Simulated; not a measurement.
# C3H11OPSi at 2 levels of theory: results, times and hardware

C3H11OPSi (SMILES CCO[SiH](C)P) has 17 atoms, and is taken here as neutral and with spin multiplicity 3, which need not be its ground state. A run at the PBE0/def2-SVPD level (219 basis functions) took 31 s, on 4 threads of an Arm Neoverse V2. Every run below took under a minute.

Neighbour distances include: Si–P 2.29 Å, Si–O 1.69 Å, Si–C 1.87 Å, C–O 1.42 Å. Single point, run with an electronic-structure code. Settings: def2-SVPD (219 functions); unrestricted. PBE0 took 31 s on 4 threads of an Arm Neoverse V2. Result: energy −826.04776 hartree.

Another geometry was used too. Neighbour distances include: Si–P 2.26 Å, Si–O 1.62 Å, Si–C 1.89 Å, C–O 1.40 Å. Single point, computed with an electronic-structure code. Settings: def2-SVP (147 functions); unrestricted; no search from other starts. r²SCAN-D4 took 5.1 s on 4 threads of an Arm Neoverse V2. Result: energy −826.33406 hartree.

The PBE0/def2-SVPD run was launched with `dft run input.yaml --threads 4 --pin off --max-ram 7830MiB --events-out events.jsonl --progress --plain --runs-dir runs`.

Times are wall-clock times, each measured once on a shared host, where other jobs can slow it. The times of the program are those of a development build of December 2026. Unless noted, its times include a search for a lower state from other starts. The results hold for the settings shown, and need not be converged.
